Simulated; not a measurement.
# How long does r²SCAN take for CsAu3Se2?

The system is a crystal of composition CsAu3Se2. A run at the r²SCAN level (6 atoms, 6×6×6 k mesh) needed 60 s, on 1 thread of an Intel Xeon Platinum 8259CL (Cascade Lake), building on an earlier run.

Cell: 6 atoms, space group P-3m1, edges of 6.485, 6.485 and 5.712 Å, angles of 90°, 90° and 120°, 34.68 Å³ per atom. Single points, run with an electronic-structure code. Settings: a 6×6×6 k mesh; no spin polarisation. Each one ran with 1 thread of an Intel Xeon Platinum 8259CL (Cascade Lake).

| Method | Basis | Gap (eV) | Pressure (GPa) | Largest force (eV/Å) | Wall time | Notes |
| --- | --- | --- | --- | --- | --- | --- |
| PBE | PAW, 420 eV | 2.22 | 0.0 | 0.003 | 3.0 min | also forces, stress, bands on a path, DOS, Bader charges, populations and fields on a grid |
| PBEsol | PAW, 420 eV | 2.14 | −2.3 | 0.501 | 3.3 min | also forces, stress, bands on a path, DOS, Bader charges, populations and fields on a grid |
| r²SCAN | PAW, 500 eV | 2.51 | – | – | 60 s | started from an earlier run; also analysis of states |

No ratio to PBE is drawn for r²SCAN, since the runs differ in settings.

The r²SCAN run was launched with `dft run input.yaml --threads 1 --pin off --max-ram 2560MiB --backend cpu --events-out ev --progress --plain --runs-dir out`.

Times are wall-clock times, each measured once on a host shared with other jobs, which makes it rough. The program was a development build of December 2026, and later builds may differ in speed. Gaps are read on the k mesh, which can miss the band edges. Results belong to these settings; their convergence is not shown here.
